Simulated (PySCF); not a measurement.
# C4H8SSi2: results and run times by method

C4H8SSi2 (SMILES [SiH3][SiH2]c1cccs1) has 15 atoms, and is taken here as neutral and with spin multiplicity 1. An NMR calculation at the PBE0/pcSseg-1 level (180 basis functions) needed 22 s in PySCF, on 1 thread of an Arm Neoverse V2. Every run below took under a minute.

Neighbour distances include: Si–Si 2.31 Å, C–S 1.72 to 1.74 Å, Si–C 1.88 Å, C–C 1.36 to 1.41 Å. NMR calculations, computed with PySCF 2.14.0 (with in-house routines). Settings: pcSseg-1 (180 functions); density fitting. Each run used 1 thread of an Arm Neoverse V2.

| Method | Mean C shielding (ppm) | Mean H shielding (ppm) | HOMO–LUMO gap (eV) | Wall time | Notes |
| --- | --- | --- | --- | --- | --- |
| revPBE | 49.6 | 26.49 | 4.28 | 32 s | also field gradients |
| PBE0 | 48.3 | 26.42 | 6.10 | 22 s |  |

No ratio is drawn from the two times, since the runs differ in settings.

Each time is the wall time of a single run on a host shared with other jobs, which makes it rough. Results belong to these settings; their convergence is not shown here.
